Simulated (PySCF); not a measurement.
Timings for C5H17AlN2: KT2 and PBE0

C5H17AlN2 (SMILES C[N](C)[AlH2-][N+](C)(C)C) has 25 atoms, and is taken here as neutral and with spin multiplicity 1. An NMR calculation at the PBE0/pcSseg-1 level (228 basis functions) needed 49 s in PySCF, on 1 thread of an Arm Neoverse V1. Every run below took under five minutes.

Neighbour distances: Al–N 1.82 to 2.10 Å, C–N 1.44 to 1.47 Å, Al–H 1.61 Å, C–H 1.10 to 1.11 Å. NMR calculations, computed with PySCF 2.14.0 (with in-house routines). Settings: pcSseg-1 (228 functions); density fitting. Each one ran with 1 thread of an Arm Neoverse V1.

Method  Mean C shielding (ppm)  Mean H shielding (ppm)  HOMO–LUMO gap (eV)  Wall time  Notes
KT2     137.6                   28.52                   4.14                74 s
PBE0    139.8                   28.71                   6.25                49 s       also field gradients

No ratio is drawn from the two times, since the runs differ in settings.

Times are wall-clock times, each measured once on a host shared with other jobs, which makes it rough. Results belong to these settings; their convergence is not shown here.
